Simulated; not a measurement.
# The cost of calculations on C2H4BCl2N

C2H4BCl2N (SMILES CB(Cl)N=CCl) has 10 atoms, and is taken here as neutral and with spin multiplicity 1. A run at the CCSD(T)/def2-TZVPP level (264 basis functions) took 3.7 min, on 4 threads of an Arm Neoverse V1. Every run below took under five minutes.

Neighbour distances include: C–Cl 1.75 Å, B–Cl 1.77 Å, C–N 1.23 Å, B–N 1.39 Å. Single points, run with an electronic-structure code. Each run used 4 threads of an Arm Neoverse V1.

| Method | Basis | Energy (hartree) | Correlation energy (hartree) | HOMO–LUMO gap (eV) | Dipole (D) | Wall time | Notes |
| --- | --- | --- | --- | --- | --- | --- | --- |
| BLYP-D4 | def2-TZVPP (264 functions) | −1078.73573 | – | 4.67 | – | 2.4 s |  |
| revPBE-D4 | def2-TZVPP (264 functions) | −1078.59763 | – | 4.69 | – | 2.4 s |  |
| B97M-V | def2-TZVPP (264 functions) | −1078.55191 | – | 5.34 | – | 11 s |  |
| r²SCAN-D4 | def2-TZVPP (264 functions) | −1078.63194 | – | 5.12 | 1.87 | 6.0 s | also forces |
| CAM-B3LYP-D4 | def2-TZVPP (264 functions) | −1078.73134 | – | 9.52 | – | 4.3 s |  |
| HSE06-D4 | def2-TZVPP (264 functions) | −1078.26900 | – | 6.22 | – | 4.1 s |  |
| PBE0-D4 | def2-TZVPP (264 functions) | −1078.29376 | – | 7.00 | – | 3.7 s |  |
| PBE-QIDH | def2-TZVPP (264 functions) | −1078.09148 | – | – | – | 7.0 s | 14 frozen orbitals |
| MP2 | def2-QZVPP (488 functions) | −1077.46749 | −1.08267 | – | – | 25 s | 14 frozen orbitals |
| RPA@PBE | def2-TZVPP (264 functions) | −1077.91727 | −1.63193 | – | – | 6.0 s | 14 frozen orbitals |
| CCSD(T) | def2-TZVPP (264 functions) | −1077.45531 | −1.10270 | – | – | 3.7 min | 14 frozen orbitals |

At the same numerical settings on the same kind of machine, PBE-QIDH/def2-TZVPP took about 3.0 times as long as BLYP-D4/def2-TZVPP, RPA@PBE/def2-TZVPP about 2.5 times and CCSD(T)/def2-TZVPP about 95 times. No ratio to BLYP-D4/def2-TZVPP is drawn for r²SCAN-D4/def2-TZVPP or MP2/def2-QZVPP, since the runs differ in settings.

The CCSD(T)/def2-TZVPP run was launched with `dft run in.yaml --threads 4 --pin off --events-out ev --progress --plain --max-ram 10444MiB`.

Each time is the wall time of a single run on a host shared with other jobs, which makes it rough. The times of the program are those of a development build of December 2026. Unless noted, its times include a search for a lower state from other starts. Results belong to these settings; their convergence is not shown here.
